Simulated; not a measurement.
# Cu2O at 9 levels of theory: results, times and hardware

Cu2O has 3 atoms, and is taken here with a charge of −1 and with spin multiplicity 4, which need not be its ground state. A run at the CCSD(T)/def2-TZVPD level (136 basis functions) finished in 15 s, on 4 threads of an Arm Neoverse V2, building on an earlier run. Every run below took under five minutes.

Neighbour distances: Cu–Cu 2.48 Å, Cu–O 1.80 Å. Single points, run with an electronic-structure code. Settings: def2-TZVPD (136 functions); unrestricted; no search from other starts; started from an earlier run. Each run used 4 threads of an Arm Neoverse V2.

| Method | Energy (hartree) | Correlation energy (hartree) | Wall time | Notes |
| --- | --- | --- | --- | --- |
| PBE-D4 | −3355.74184 | – | 8.0 s |  |
| B97M-V | −3355.58139 | – | 1.9 min |  |
| r²SCAN-D4 | −3356.23685 | – | 37 s |  |
| HF | −3352.75158 | – | 2.8 s |  |
| B3LYP-D4 | −3356.38038 | – | 16 s |  |
| PBE0-D4 | −3355.70273 | – | 15 s |  |
| PBE-QIDH | −3355.07277 | – | 7.0 s | 19 frozen orbitals |
| RPA@PBE | −3354.04888 | −1.50930 | 8.5 s | 19 frozen orbitals |
| CCSD(T) | −3353.72876 | −0.97719 | 15 s | 19 frozen orbitals |

No ratio to PBE-D4 is drawn for the higher levels, because of different settings or a start from an earlier run. The highest filled level lies above zero in at least one run, where the extra charge is then held only by the finite basis. ⟨S²⟩ of the unrestricted determinant reaches 4.06, against 3.75 for a pure spin state. The T1 diagnostic reaches 0.098, so coupled cluster is less dependable here than usual.

The CCSD(T) run was launched with `dft run in.yaml --threads 4 --pin off --events-out ev --progress --plain --max-ram 3916MiB`.

Each time is the wall time of a single run on a shared host, where other jobs can slow it. The times of the program are those of a development build of December 2026. The results hold for the settings shown, and need not be converged.
